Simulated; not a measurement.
# CH4BrFOSi: results and run times by method

CH4BrFOSi (SMILES OC(F)[SiH2]Br) has 9 atoms, and is taken here as neutral and with spin multiplicity 1. A run at the CCSD(T)/def2-TZVPP level (239 basis functions) took 3.0 min, on 4 threads of an Arm Neoverse V2.

Neighbour distances include: Si–Br 2.22 Å, Si–C 1.91 Å, C–F 1.40 Å, C–O 1.37 Å. Single points, run with an electronic-structure code. Each run used 4 threads of an Arm Neoverse V2.

| Method | Basis | Energy (hartree) | Correlation energy (hartree) | HOMO–LUMO gap (eV) | Dipole (D) | Wall time | Notes |
| --- | --- | --- | --- | --- | --- | --- | --- |
| PBE-D4 | def2-TZVPP (239 functions) | −3078.61249 | – | 5.86 | 1.47 | 2.1 s | also forces |
| r²SCAN-D4 | def2-TZVPP (239 functions) | −3079.22805 | – | 6.54 | 1.46 | 4.3 s | also forces |
| PBE0-D4 | def2-TZVPP (239 functions) | −3078.73305 | – | 8.15 | – | 2.8 s |  |
| ωB97M-V | def2-TZVPP (239 functions) | −3079.13864 | – | 12.23 | 1.42 | 10 s | also forces |
| ωB97X-V | def2-TZVPP (239 functions) | −3079.01859 | – | 12.64 | – | 6.5 s |  |
| B2PLYP | def2-TZVPP (239 functions) | −3078.72703 | – | – | – | 4.6 s | 17 frozen orbitals |
| MP2 | def2-QZVPP (450 functions) | −3077.49253 | −1.43315 | – | – | 18 s | 17 frozen orbitals |
| CCSD(T) | def2-TZVPP (239 functions) | −3077.10895 | −1.11756 | – | – | 3.0 min | 17 frozen orbitals |

At the same numerical settings on the same kind of machine, r²SCAN-D4/def2-TZVPP took about 2.0 times as long as PBE-D4/def2-TZVPP, and ωB97M-V/def2-TZVPP about 4.8 times. No ratio to PBE-D4/def2-TZVPP is drawn for the other higher levels, since the runs differ in settings.

The CCSD(T)/def2-TZVPP run was launched with `dft run in.yaml --threads 4 --pin off --events-out ev --progress --plain --max-ram 10444MiB`.

Each time is the wall time of a single run on a shared host, where other jobs can slow it. The times of the program are those of a development build of December 2026. Unless noted, its times include a search for a lower state from other starts. The results hold for the settings shown, and need not be converged.
